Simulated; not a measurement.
AlPNH7: results and run times by method

AlPNH7 has 10 atoms, and is taken here as neutral and with spin multiplicity 1. A geometry optimisation at the PBE0-D4/6-31G* level (67 basis functions) took 77 s, on 1 thread of an Arm Neoverse V2.

Neighbour distances at the start: Al–P 2.30 Å, P–H 1.42 Å, Al–H 1.59 Å, N–H 1.01 to 1.04 Å. No bond of normal length joins AlPH4 and NH3, which come within 2.11 Å. Geometry optimisation, run with an electronic-structure code. Settings: 6-31G* (67 functions). PBE0-D4 took 77 s on 1 thread of an Arm Neoverse V2. Result: energy −642.42071 hartree, dipole 6.85 D.

Neighbour distances at the start: Al–P 2.30 Å, P–H 1.43 Å, Al–H 1.59 Å, N–H 1.02 to 1.04 Å. No bond of normal length joins AlPH4 and NH3, which come within 2.12 Å. Geometry optimisation, run with an electronic-structure code. Settings: def2-SVP (85 functions). r²SCAN took 53 s on 2 threads of an Arm Neoverse V2. Result: energy −642.45612 hartree, dipole 6.76 D.

The PBE0-D4/6-31G* run was launched with:
    dft run input.yaml --threads 1 --pin off --max-ram 2048MiB --backend cpu --events-out ev --progress --plain --runs-dir out

Times are wall-clock times, each measured once on a host shared with other jobs, which makes it rough. The program was a development build of December 2026, and later builds may differ in speed. Unless noted, its times include a search for a lower state from other starts. The results hold for the settings shown, and need not be converged.
